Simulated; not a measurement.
# MnSbS2Br: results and run times by method

The system is a crystal of composition MnSbS2Br. A run at the r²SCAN level (10 atoms, 8×8×4 k mesh) took 12 min, on 2 threads of an Intel Xeon at 2.5 GHz (Skylake/Cascade Lake).

Cell: 10 atoms, space group C2/m, edges of 3.851, 6.621 and 9.585 Å, angles of 91°, 90° and 106.9°, 23.38 Å³ per atom. Single points with forces, populations and fields on a grid, computed with an electronic-structure code. Settings: plane waves to 500 eV with PAW; an 8×8×4 k mesh; spin-polarised. Hardware for each run: 2 threads of an Intel Xeon at 2.5 GHz (Skylake/Cascade Lake).

| Method | Gap (eV) | Pressure (GPa) | Largest force (eV/Å) | Wall time | Notes |
| --- | --- | --- | --- | --- | --- |
| PBE | 0.92 | – | 0.444 | 3.3 min | started from an earlier run; also DOS |
| r²SCAN | 1.42 | 0.1 | 0.220 | 12 min | also stress and Bader charges |

No ratio is drawn from the two times, since the runs differ in settings. The gap is 0.50 eV wider with r²SCAN than with PBE.

The r²SCAN run was launched with `dft run input.yaml --threads 2 --pin off --max-ram 4096MiB --backend cpu --events-out ev --progress --plain --runs-dir out`.

Times are wall-clock times, each measured once on a shared host, where other jobs can slow it. The program was a development build of December 2026, and later builds may differ in speed. With spin, its times can include a search for a lower state. Gaps are read on the k mesh, which can miss the band edges. The results hold for the settings shown, and need not be converged.
